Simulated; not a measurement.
Al2H2ClF at 6 levels of theory: results, times and hardware

Al2H2ClF has 6 atoms, and is taken here as neutral and with spin multiplicity 1. A run at the CCSD(T)/def2-TZVPP level (185 basis functions) finished in 43 s, on 2 threads of an Arm Neoverse V2. Every run below took under a minute.

Neighbour distances: Al–Cl 2.26 to 2.53 Å, Al–F 1.82 to 1.88 Å, Al–H 1.58 Å. Single points, run with an electronic-structure code. Settings: def2-TZVPP (185 functions). Each run used 2 threads of an Arm Neoverse V2.

Method     Energy (hartree)  Correlation energy (hartree)  HOMO–LUMO gap (eV)  Wall time  Notes
PBE-D4     −1045.77021       –                             –                   2.2 s
r²SCAN-D4  −1046.19969       –                             –                   5.5 s
B3LYP-D4   −1046.40199       –                             –                   3.2 s
PBE0-D4    −1045.85269       –                             5.23                3.7 s
ωB97M-V    −1046.25463       –                             –                   11 s
CCSD(T)    −1044.81944       −0.65076                      –                   43 s       16 frozen orbitals

At the same numerical settings on the same kind of machine, r²SCAN-D4 took about 2.6 times as long as PBE-D4, ωB97M-V about 4.9 times and CCSD(T) about 20 times.

The CCSD(T) run was launched with:
    dft run in.yaml --threads 2 --pin off --events-out ev --progress --plain --max-ram 4352MiB

Times are wall-clock times, each measured once on a host shared with other jobs, which makes it rough. The times of the program are those of a development build of December 2026. Unless noted, its times include a search for a lower state from other starts. The results hold for the settings shown, and need not be converged.
